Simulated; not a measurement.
# The cost of calculations on C7H4N2O

C7H4N2O (SMILES N#Cc1cccc(C=O)n1) has 14 atoms, and is taken here as neutral and with spin multiplicity 1. A run at the CCSD(T)/def2-SVP level (160 basis functions) took 2.4 min, on 2 threads of an Arm Neoverse V1. Every run below took under five minutes.

Neighbour distances: C–O 1.21 Å, C–N 1.16 to 1.34 Å, C–C 1.39 to 1.50 Å, C–H 1.09 to 1.12 Å. Single points, computed with an electronic-structure code. Each run used 2 threads of an Arm Neoverse V1.
- MP2 (def2-TZVPP, 366 functions; 10 frozen orbitals): 31 s; energy −452.99259 hartree, correlation energy −1.67954 hartree
- CCSD(T) (def2-SVP, 160 functions; 10 frozen orbitals): 2.4 min; energy −452.27430 hartree, correlation energy −1.47293 hartree

No ratio is drawn from the two times, since the runs differ in settings.

Another geometry was used too. Neighbour distances: C–O 1.20 Å, C–N 1.14 to 1.33 Å, C–C 1.38 to 1.48 Å, C–H 1.08 to 1.10 Å. Single point, computed with an electronic-structure code. Settings: def2-SVP (160 functions); no search from other starts. r²SCAN-D4 took 4.8 s on 2 threads of an Arm Neoverse V1. Result: energy −453.25786 hartree, HOMO–LUMO gap 3.12 eV.

The CCSD(T)/def2-SVP run was launched with `dft run input.yaml --threads 2 --pin off --max-ram 5220MiB --events-out events.jsonl --progress --plain --runs-dir runs`.

Each time is the wall time of a single run on a shared host, where other jobs can slow it. The program was a development build of December 2026, and later builds may differ in speed. Unless noted, its times include a search for a lower state from other starts. The results hold for the settings shown, and need not be converged.
